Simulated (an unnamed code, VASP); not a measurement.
Zn4Ga4As4S4: results and run times by method

The system is an interface cell of composition Zn4Ga4As4S4. A run at the HSE06 level (16 atoms, 6×4×2 k mesh) finished in 8.8 min in the unnamed code, on 4 threads of an Intel Xeon Platinum 8259CL (Cascade Lake).

Cell: 16 atoms, edges of 4.063, 5.746 and 15.593 Å, angles of 90°. Single points with fields on a grid, computed with the unnamed code. Settings: no spin polarisation. Hardware for each run: 4 threads of an Intel Xeon Platinum 8259CL (Cascade Lake).

Method  Basis                         k mesh  Gap (eV)  Largest force (eV/Å)  Wall time  Notes
r²SCAN  PAW (an earlier set), 500 eV  6×6×2   0.86      0.058                 89 s       also forces
HSE06   PAW (an earlier set), 420 eV  6×4×2   1.25      –                     8.8 min

No ratio is drawn from the two times, since the runs differ in settings.

The cell is the same as above. Single points with forces and stress, run with VASP 6.6.1. Settings: a 6×6×2 k mesh; no spin polarisation. Each run used 1 MPI rank on an Intel Xeon.

Method  Basis                          Gap (eV)  Largest force (eV/Å)
PBE     PAW (As, Ga_d, S, Zn), 400 eV  0.40      0.016
r²SCAN  PAW (As, Ga_d, S, Zn), 440 eV  0.85      0.059

r²SCAN includes a first step with PBE.

The HSE06 run was launched with:
    dft run input.yaml --threads 4 --pin off --max-ram 10240MiB --backend cpu --events-out ev --progress --plain --runs-dir out

Times are wall-clock times, each measured once on a shared host, where other jobs can slow it. The unnamed code was a development build of December 2026, and later builds may differ in speed. Gaps lie between the cell's highest filled and lowest empty level on the k mesh. Results belong to these settings; their convergence is not shown here.
